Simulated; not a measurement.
# Timings for CH5InN2: LDA, CCSD(T) and more

CH5InN2 (SMILES N=[C](N)[InH2]) has 9 atoms, and is taken here as neutral and with spin multiplicity 1. A run at the CCSD(T)/def2-TZVPP level (213 basis functions) took 2.9 min, on 2 threads of an Arm Neoverse V1.

Neighbour distances: In–C 2.19 Å, C–N 1.28 to 1.37 Å, In–H 1.72 to 1.73 Å, N–H 1.00 to 1.01 Å. Single points, computed with an electronic-structure code. Settings: core potential. Each run used 2 threads of an Arm Neoverse V1.

| Method | Basis | Energy (hartree) | Correlation energy (hartree) | HOMO–LUMO gap (eV) | Dipole (D) | Wall time | Notes |
| --- | --- | --- | --- | --- | --- | --- | --- |
| LDA | def2-TZVPP (213 functions) | −339.18445 | – | 2.41 | – | 1.6 s |  |
| revPBE-D4 | def2-TZVPP (213 functions) | −340.79909 | – | 2.59 | – | 2.7 s |  |
| B97M-V | def2-TZVPP (213 functions) | −340.75696 | – | 2.85 | – | 13 s |  |
| r²SCAN-D4 | def2-TZVPP (213 functions) | −340.75753 | – | 2.97 | 2.23 | 6.5 s | also forces |
| HSE06-D4 | def2-TZVPP (213 functions) | −340.58923 | – | 3.73 | – | 4.4 s |  |
| LC-ωPBE | def2-TZVPP (213 functions) | −340.70355 | – | 9.03 | – | 3.6 s |  |
| PBE0-D4 | def2-TZVPP (213 functions) | −340.59893 | – | 4.49 | – | 4.0 s |  |
| PBE-QIDH | def2-TZVPP (213 functions) | −340.36276 | – | – | – | 8.0 s | 7 frozen orbitals |
| MP2 | def2-QZVPP (403 functions) | −340.00492 | −1.09633 | – | – | 25 s | 7 frozen orbitals |
| RPA@PBE | def2-TZVPP (213 functions) | −340.18797 | −1.34574 | – | – | 10 s | 7 frozen orbitals |
| CCSD(T) | def2-TZVPP (213 functions) | −339.82174 | −0.92183 | – | – | 2.9 min | 7 frozen orbitals |

At the same numerical settings on the same kind of machine, PBE-QIDH/def2-TZVPP took about 4.9 times as long as LDA/def2-TZVPP, RPA@PBE/def2-TZVPP about 6.1 times and CCSD(T)/def2-TZVPP about 110 times. No ratio to LDA/def2-TZVPP is drawn for r²SCAN-D4/def2-TZVPP or MP2/def2-QZVPP, since the runs differ in settings.

The CCSD(T)/def2-TZVPP run was launched with `dft run in.yaml --threads 2 --pin off --events-out ev --progress --plain --max-ram 4352MiB`.

Each time is the wall time of a single run on a host shared with other jobs, which makes it rough. The program was a development build of December 2026, and later builds may differ in speed. Unless noted, its times include a search for a lower state from other starts. Results belong to these settings; their convergence is not shown here.
